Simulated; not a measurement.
# Si2H3O at 3 levels of theory: results, times and hardware

Si2H3O (SMILES O=[SiH][SiH2+]) has 6 atoms, and is taken here with a charge of +1 and with spin multiplicity 1. A geometry optimisation at the PBE0-D4/def2-TZVP level (123 basis functions) needed 31 s, on 2 threads of an Arm Neoverse V2. Every run below took under a minute.

Neighbour distances: Si–Si 2.39 Å, Si–O 1.50 Å, Si–H 1.46 to 1.47 Å. Single points, run with an electronic-structure code. Each one ran with 2 threads of an Intel Xeon Platinum 8259CL (Cascade Lake).
- r²SCAN-D4 (def2-SVP, 65 functions; no search from other starts): 1.3 s; energy −655.29744 hartree, HOMO–LUMO gap 1.50 eV
- HF (STO-3G, 26 functions): 0.16 s; energy −646.49296 hartree

No ratio is drawn from the two times, since the runs differ in settings.

Neighbour distances at the start: Si–Si 2.39 Å, Si–O 1.50 Å, Si–H 1.46 to 1.47 Å. Geometry optimisation, computed with an electronic-structure code. Settings: def2-TZVP (123 functions). PBE0-D4 took 31 s on 2 threads of an Arm Neoverse V2. Result: energy −655.44293 hartree.

The PBE0-D4/def2-TZVP run was launched with `dft run in.yaml --threads 2 --pin off --events-out ev --progress --plain --max-ram 4352MiB`.

Times are wall-clock times, each measured once on a shared host, where other jobs can slow it. The program was a development build of December 2026, and later builds may differ in speed. Unless noted, its times include a search for a lower state from other starts. Results belong to these settings; their convergence is not shown here.
